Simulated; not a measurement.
# C4H6F2S: results and run times by method

C4H6F2S (SMILES FC1(F)CC(S)C1) has 13 atoms, and is taken here as neutral and with spin multiplicity 1. A run at the CCSD(T)/def2-SVP level (132 basis functions) took 24 s, on 4 threads of an Arm Neoverse V1. Every run below took under a minute.

Neighbour distances include: C–S 1.83 Å, C–F 1.35 to 1.36 Å, C–C 1.53 to 1.56 Å, S–H 1.35 Å. Single points, computed with an electronic-structure code. Each run used 4 threads of an Arm Neoverse V1.
- MP2 (def2-TZVPP, 312 functions; 11 frozen orbitals): 7.5 s; energy −752.84174 hartree, correlation energy −1.33486 hartree
- CCSD(T) (def2-SVP, 132 functions; 11 frozen orbitals): 24 s; energy −752.07810 hartree, correlation energy −1.13075 hartree

No ratio is drawn from the two times, since the runs differ in settings.

Another geometry was used too. Neighbour distances include: C–S 1.83 Å, C–F 1.35 to 1.36 Å, C–C 1.53 to 1.54 Å, S–H 1.33 Å. Single point, computed with an electronic-structure code. Settings: def2-SVP (132 functions); no search from other starts. r²SCAN-D4 took 1.8 s on 4 threads of an Arm Neoverse V1. Result: energy −753.29459 hartree.

The CCSD(T)/def2-SVP run was launched with `dft run input.yaml --threads 4 --pin off --max-ram 7830MiB --events-out events.jsonl --progress --plain --runs-dir runs`.

Each time is the wall time of a single run on a host shared with other jobs, which makes it rough. The program was a development build of December 2026, and later builds may differ in speed. Unless noted, its times include a search for a lower state from other starts. The results hold for the settings shown, and need not be converged.
